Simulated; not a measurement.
Ga48SiN48 at 2 levels of theory: results, times and hardware

The system is a slab of composition Ga48SiN48. A run at the HSE06 level (97 atoms, 1×1×1 k mesh) finished in 88 s, on one NVIDIA GB300 GPU and 8 threads of an Arm Neoverse V2. Every run below took under five minutes.

Cell: 97 atoms, edges of 10.371, 9.548 and 22.188 Å, angles of 90°. Single point with forces, populations and analysis of states, computed with an electronic-structure code. Settings: plane waves to 420 eV with PAW; a 1×1×1 k mesh; no spin polarisation. HSE06 took 88 s on one NVIDIA GB300 GPU and 8 threads of an Arm Neoverse V2. Result: gap 1.71 eV, largest force 0.344 eV/Å.

Starting cell: 97 atoms, edges of 10.371, 9.548 and 22.188 Å, angles of 90°. Its atoms' positions may differ from those above. Relaxation of the atoms, computed with an electronic-structure code. Further output: populations. Settings: plane waves to 420 eV with PAW; a 2×2×1 k mesh; no spin polarisation. PBEsol took 91 s on one NVIDIA GB300 GPU and 8 threads of an Arm Neoverse V2. Result: gap 0.72 eV.

The HSE06 run was launched with:
    dft run in.yaml --threads 8 --pin off --max-ram 76000MiB --runs-dir r --events-out ev --progress --plain --backend cuda --devices 0,

Each time is the wall time of a single run on a shared host, where other jobs can slow it. Other jobs may have used the GPU too. The program was a development build of December 2026, and later builds may differ in speed. Gaps lie between the cell's highest filled and lowest empty level on the k mesh. Results belong to these settings; their convergence is not shown here.
